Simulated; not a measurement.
# How long does r²SCAN take for LaSF?

The system is a crystal of composition LaSF. A relaxation of cell and atoms at the r²SCAN+rVV10 level (6 atoms, 6×4×4 k mesh) needed 94 s, on 2 threads of an AMD EPYC 7R13 (Zen 3).

Starting cell: 6 atoms, space group Pmmn, edges of 4.035, 5.449 and 6.706 Å, angles of 90°, 24.57 Å³ per atom. Relaxation of cell and atoms, computed with an electronic-structure code. Settings: plane waves to 500 eV with PAW; a 6×4×4 k mesh; no spin polarisation. r²SCAN+rVV10 took 94 s on 2 threads of an AMD EPYC 7R13 (Zen 3). Result: relaxed volume 24.08 Å³/atom, gap 3.19 eV.

Starting cell: 6 atoms, space group Pmmn, edges of 3.399, 3.916 and 8.576 Å, angles of 90°, 19.02 Å³ per atom. Relaxation of cell and atoms, computed with an electronic-structure code. Settings: plane waves to 420 eV with PAW; a 6×6×4 k mesh; no spin polarisation. PBEsol took 2.8 min on 2 threads of an AMD EPYC 7R13 (Zen 3). Result: relaxed volume 24.57 Å³/atom, gap 2.73 eV.

The r²SCAN+rVV10 run was launched with `dft run input.yaml --threads 2 --pin off --max-ram 29491MiB --backend cpu --events-out ev --progress --plain --runs-dir out`.

Each time is the wall time of a single run on a shared host, where other jobs can slow it. The program was a development build of December 2026, and later builds may differ in speed. Gaps are read on the k mesh, which can miss the band edges. Results belong to these settings; their convergence is not shown here.
